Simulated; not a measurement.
# What PBE and B2PLYP cost for Hg5H18Se5

Hg5H18Se5 has 28 atoms, and is taken here with a charge of +1 and with spin multiplicity 2. A run at the B2PLYP/def2-TZVP level (563 basis functions) took 21 s, on one NVIDIA H100 GPU and 2 threads of an AMD EPYC 7R13 (Zen 3), building on an earlier run.

Neighbour distances: Hg–Se 2.52 Å, Hg–H 1.64 to 1.66 Å, Se–H 1.47 to 1.48 Å. No bond of normal length joins its 9 pieces, which come within 3.06 Å. Single points, run with an electronic-structure code. Settings: def2-TZVP (563 functions); unrestricted; no search from other starts; density fitting; core potential. Each one ran with one NVIDIA H100 GPU and 2 threads of an AMD EPYC 7R13 (Zen 3).

| Method | Energy (hartree) | Wall time | Notes |
| --- | --- | --- | --- |
| PBE-D4 | −12784.01108 | 15 s | started from an earlier run |
| PBE0-D4 | −12784.19299 | 13 s |  |
| B2PLYP | −12782.68698 | 21 s | 45 frozen orbitals; started from an earlier run |

No ratio to PBE-D4 is drawn for PBE0-D4 or B2PLYP, because of different settings or a start from an earlier run.

The starting geometry is the same as above. Geometry optimisation, run with an electronic-structure code. Settings: def2-SVP (410 functions); unrestricted; no search from other starts; density fitting; core potential. r²SCAN-D4 took 11 min on one NVIDIA H100 GPU and 2 threads of an AMD EPYC 7R13 (Zen 3). Result: energy −12784.44800 hartree.

The B2PLYP/def2-TZVP run was launched with `dft run in.yaml --threads 2 --pin off --events-out ev --progress --plain --max-ram 32768MiB --backend cuda --devices 0, --max-vram 18GiB`.

Times are wall-clock times, each measured once on a shared host, where other jobs can slow it. Other jobs may have used the GPU too. The program was a development build of December 2026, and later builds may differ in speed. Results belong to these settings; their convergence is not shown here.
